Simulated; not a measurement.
How long does r²SCAN take for BaReH9?

The system is a periodic cell of composition BaReH9. A run at the r²SCAN level (22 atoms, 6×6×3 k mesh) took 1.7 min, on 1 thread of an Arm Neoverse N1. Every run below took under five minutes.

Cell: 22 atoms, space group Cmcm, edges of 5.376, 5.376 and 9.366 Å, angles of 90°, 90° and 122.1°, 10.43 Å³ per atom. Single points with forces, stress, populations and field gradients, computed with an electronic-structure code. Settings: a 6×6×3 k mesh; no spin polarisation. Hardware for each run: 1 thread of an Arm Neoverse N1.

Method  Basis        Gap (eV)  Pressure (GPa)  Largest force (eV/Å)  Wall time
PBE     PAW, 420 eV  3.95      −0.3            0.145                 50 s
r²SCAN  PAW, 500 eV  4.38      −1.9            0.256                 1.7 min

No cost ratio is given, since the runs differ in settings.

The r²SCAN run was launched with:
    dft run input.yaml --threads 1 --pin off --max-ram 2560MiB --backend cpu --events-out ev --progress --plain --runs-dir out

Times are wall-clock times, each measured once on a shared host, where other jobs can slow it. The program was a development build of December 2026, and later builds may differ in speed. Gaps are read on the k mesh, which can miss the band edges. Results belong to these settings; their convergence is not shown here.
